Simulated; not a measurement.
Al4P4H14 at 2 levels of theory: results, times and hardware

Al4P4H14 has 22 atoms, and is taken here as neutral and with spin multiplicity 3, which need not be its ground state. A run at the PBE0-D4/def2-TZVP level (380 basis functions) needed 15 s, on one NVIDIA H100 GPU and 2 threads of an AMD EPYC 7R13 (Zen 3). Every run below took under a minute.

Neighbour distances: Al–P 2.40 to 2.50 Å, P–H 1.42 to 1.43 Å, Al–H 1.59 Å. Single points, run with an electronic-structure code. Settings: def2-TZVP (380 functions); unrestricted; no search from other starts. Each one ran with one NVIDIA H100 GPU and 2 threads of an AMD EPYC 7R13 (Zen 3).

Method   Energy (hartree)  Wall time  Notes
PBE-D4   −2342.40159       12 s       started from an earlier run
PBE0-D4  −2342.60938       15 s

No cost ratio is given, since the runs differ in settings.

The PBE0-D4 run was launched with:
    dft run in.yaml --threads 2 --pin off --events-out ev --progress --plain --max-ram 32768MiB --backend cuda --devices 0, --max-vram 18GiB

Times are wall-clock times, each measured once on a shared host, where other jobs can slow it. Other jobs may have used the GPU too. The program was a development build of December 2026, and later builds may differ in speed. Results belong to these settings; their convergence is not shown here.
